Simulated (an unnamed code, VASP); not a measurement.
# How long does r²SCAN take for Li4Br3Cl?

The system is a periodic cell of composition Li4Br3Cl. A run at the r²SCAN level (64 atoms, 1×1×1 shifted k mesh) needed 3.5 s in the unnamed code, on one NVIDIA GB200 GPU and 8 threads of an Arm Neoverse V2.

Cell: 64 atoms, space group Pm, edges of 10.665 Å, angles of 90°, 18.95 Å³ per atom. Single point with forces, populations and analysis of states, run with the unnamed code. Settings: plane waves to 500 eV with PAW; a 1×1×1 shifted k mesh; no spin polarisation; symmetry off. r²SCAN took 3.5 s on one NVIDIA GB200 GPU and 8 threads of an Arm Neoverse V2. Result: gap 6.75 eV, largest force 0.007 eV/Å.

The cell is the same as above. Single point with forces, stress and fields on a grid, run with VASP 6.6.1. Settings: plane waves to 880 eV with PAW (Br, Cl, Li_sv); a 1×1×1 shifted k mesh; no spin polarisation; symmetry off; PBEsol. Result: gap 5.71 eV, pressure 0.0 GPa, largest force 0.025 eV/Å.

The r²SCAN run was launched with `dft run in.yaml --threads 8 --pin off --max-ram 118750MiB --runs-dir r --events-out ev --progress --plain --backend cuda --devices 0, --max-vram 170GiB`.

Each time is the wall time of a single run on a host shared with other jobs, which makes it rough. Other jobs may have used the GPU too. The unnamed code was a development build of December 2026, and later builds may differ in speed. Gaps are read on the k mesh, which can miss the band edges. The results hold for the settings shown, and need not be converged.
